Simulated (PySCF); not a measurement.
# How long does PBE0 take for C2H2FN3?

C2H2FN3 (SMILES Fc1cnn[nH]1) has 8 atoms, and is taken here as neutral and with spin multiplicity 1. An NMR calculation at the PBE0/pcSseg-1 level (112 basis functions) needed 4.9 s in PySCF, on 1 thread of an Arm Neoverse V2. Every run below took under a minute.

Neighbour distances include: C–F 1.31 Å, N–N 1.29 to 1.34 Å, C–N 1.35 to 1.36 Å, C–C 1.37 Å. NMR calculations, computed with PySCF 2.14.0 (with in-house routines). Settings: density fitting. Hardware for each run: 1 thread of an Arm Neoverse V2.

| Method | Basis | Mean C shielding (ppm) | Mean H shielding (ppm) | HOMO–LUMO gap (eV) | Wall time | Notes |
| --- | --- | --- | --- | --- | --- | --- |
| KT2 | pcSseg-2 (244 functions) | 49.0 | 22.47 | 5.38 | 26 s |  |
| PBE0 | pcSseg-1 (112 functions) | 43.9 | 21.93 | 7.57 | 4.9 s | continuum solvent, tetrahydrofuran |

No cost ratio is given, since the runs differ in settings.

Each time is the wall time of a single run on a shared host, where other jobs can slow it. The results hold for the settings shown, and need not be converged.
